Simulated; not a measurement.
# What PBE and PBE0 cost for Sn5F10

Sn5F10 has 15 atoms, and is taken here as neutral and with spin multiplicity 3, which need not be its ground state. A run at the PBE0-D4/def2-SVP level (270 basis functions) took 81 s, on 4 threads of an Arm Neoverse N1.

Neighbour distances: Sn–Sn 3.38 Å, Sn–F 2.13 to 2.44 Å. Single points, run with an electronic-structure code. Settings: def2-SVP (270 functions); unrestricted; no search from other starts; core potential. Each run used 4 threads of an Arm Neoverse N1.

| Method | Energy (hartree) | Wall time | Notes |
| --- | --- | --- | --- |
| PBE-D4 | −2068.72349 | 92 s | started from an earlier run |
| r²SCAN-D4 | −2069.62333 | 96 s | started from an earlier run |
| PBE0-D4 | −2068.68964 | 81 s |  |

No ratio to PBE-D4 is drawn for r²SCAN-D4 or PBE0-D4, because of different settings or a start from an earlier run.

The PBE0-D4 run was launched with `dft run in.yaml --threads 4 --pin off --events-out ev --progress --plain --max-ram 6963MiB`.

Each time is the wall time of a single run on a shared host, where other jobs can slow it. The times of the program are those of a development build of December 2026. The results hold for the settings shown, and need not be converged.
